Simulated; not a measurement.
# InHO2 at 5 levels of theory: results, times and hardware

The system is a crystal of composition InHO2. A run at the HSE06 level (8 atoms, 4×4×4 k mesh) took 68 s, on 4 threads of an Arm Neoverse V1.

Cell: 8 atoms, space group Pnnm, edges of 4.519, 5.272 and 3.286 Å, angles of 90°, 9.79 Å³ per atom. Single points with forces, stress and bands on a path, computed with an electronic-structure code. Settings: no spin polarisation. Each one ran with 4 threads of an Arm Neoverse V1.

| Method | Basis | k mesh | Gap (eV) | Pressure (GPa) | Largest force (eV/Å) | Wall time | Notes |
| --- | --- | --- | --- | --- | --- | --- | --- |
| PBE | PAW, 420 eV | 6×6×8 | 2.10 | 6.3 | 0.025 | 6.4 s | also fields on a grid |
| r²SCAN | PAW, 500 eV | 6×6×8 | 2.68 | 0.0 | 0.004 | 8.9 s |  |
| HSE06 | PAW, 420 eV | 4×4×4 | 3.68 | −1.0 | 0.118 | 68 s |  |
| PBE0 | PAW, 420 eV | 4×4×4 | 4.40 | −1.1 | 0.111 | 68 s |  |

No ratio to PBE is drawn for r²SCAN, HSE06 or PBE0, since the runs differ in settings.

Starting cell: 8 atoms, space group Pnnm, edges of 4.521, 5.282 and 3.288 Å, angles of 90°, 9.81 Å³ per atom. Relaxation of cell and atoms, computed with an electronic-structure code. Settings: plane waves to 500 eV with PAW; a 6×4×8 k mesh; no spin polarisation. r²SCAN+rVV10 took 31 s on 4 threads of an Arm Neoverse V1. Result: relaxed volume 9.71 Å³/atom, gap 2.69 eV.

The HSE06 run was launched with `dft run input.yaml --threads 4 --pin off --max-ram 5529MiB --backend cpu --events-out ev --progress --plain --runs-dir out`.

Times are wall-clock times, each measured once on a host shared with other jobs, which makes it rough. The times of the program are those of a development build of December 2026. Gaps are read on the k mesh, which can miss the band edges. The results hold for the settings shown, and need not be converged.
